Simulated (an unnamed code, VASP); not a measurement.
CdCl2: results and run times by method

The system is a crystal of composition CdCl2.

Cell: 3 atoms, space group R-3m, edges of 6.227 Å, angles of 35.8°, 24.68 Å³ per atom. Single points with forces and stress, run with the unnamed code. Settings: no spin polarisation.

Method  Basis        k mesh  Gap (eV)  Pressure (GPa)  Largest force (eV/Å)  Wall time  Hardware                                                Notes
PBE     PAW, 420 eV  6×6×6   3.52      2.5             0.092                 1.3 s      4 threads, Arm Neoverse N1
r²SCAN  PAW, 500 eV  6×6×6   4.16      0.9             0.012                 2.8 s      4 threads, Arm Neoverse V1                              also fields on a grid
HF      PAW, 420 eV  6×6×6   12.48     5.5             0.192                 5.1 min    2 threads, Intel Xeon Platinum 8488C (Sapphire Rapids)  also bands on a path
HSE06   PAW, 420 eV  4×4×4   4.92      1.3             0.080                 30 s       1 × NVIDIA H100 + 2 threads, AMD EPYC 7R13 (Zen 3)      also bands on a path
HSE06   PAW, 420 eV  6×6×6   4.92      1.3             0.080                 3.8 min    2 threads, Intel Xeon Platinum 8488C (Sapphire Rapids)  also bands on a path and fields on a grid
PBE0    PAW, 420 eV  6×6×6   5.64      1.2             0.088                 3.8 min    2 threads, Intel Xeon Platinum 8488C (Sapphire Rapids)  also bands on a path

On like hardware and at like settings, PBE0 took about 0.76 times as long as HF. A ratio under one can come from fewer iterations or a quieter host. No ratio to HF is drawn for HSE06 (GPU) or HSE06 (CPU), since the runs differ in hardware or settings. From PBE to HSE06 (CPU) the gap goes from 3.52 to 4.92 eV.

Another cell: 3 atoms, space group R-3m, edges of 6.230 Å, angles of 36°, 24.90 Å³ per atom. Single points, run with VASP 6.6.1. Settings: no spin polarisation.

Method    Basis                       k mesh  Gap (eV)  Pressure (GPa)  Largest force (eV/Å)  Hardware                                                  Notes
PBE       PAW (Cd, Cl), 500 eV        5×5×5   3.42      1.7             0.051                 1 MPI rank, Intel Xeon Platinum 8488C (Sapphire Rapids)   also forces and stress
G₀W₀@LDA  PAW (Cd_GW, Cl_GW), 500 eV  4×4×4   5.11      –               –                     4 MPI ranks, Intel Xeon Platinum 8488C (Sapphire Rapids)  324 bands; screening to 150 eV; PRECFOCK = Fast

The 5.11 eV of G₀W₀@LDA is a quasiparticle gap; its starting point has 3.10 eV.

Starting cell: 3 atoms, space group R-3m, edges of 6.499 Å, angles of 34.5°, 26.22 Å³ per atom. Relaxations of cell and atoms, computed with the unnamed code. Settings: a 9×9×9 k mesh; no spin polarisation.

Method  Basis                         Relaxed volume (Å³/atom)  Gap (eV)  Wall time  Hardware                                                Notes
PBE     PAW (an earlier set), 420 eV  29.69                     3.65      24 s       2 threads, Intel Xeon Platinum 8488C (Sapphire Rapids)  also fields on a grid
r²SCAN  PAW, 500 eV                   26.22                     4.24      68 s       1 thread, Arm Neoverse V1

No ratio is drawn from the two times, since the runs differ in hardware and settings.

Each step of the G₀W₀@LDA run was launched with:
    mpirun -np 4 vasp_std > vasp.out

Times are wall-clock times, each measured once on a host shared with other jobs, which makes it rough. Other jobs may have used the GPU too. The times of the unnamed code are those of a development build of December 2026. Gaps are read on the k mesh, which can miss the band edges. Results belong to these settings; their convergence is not shown here.
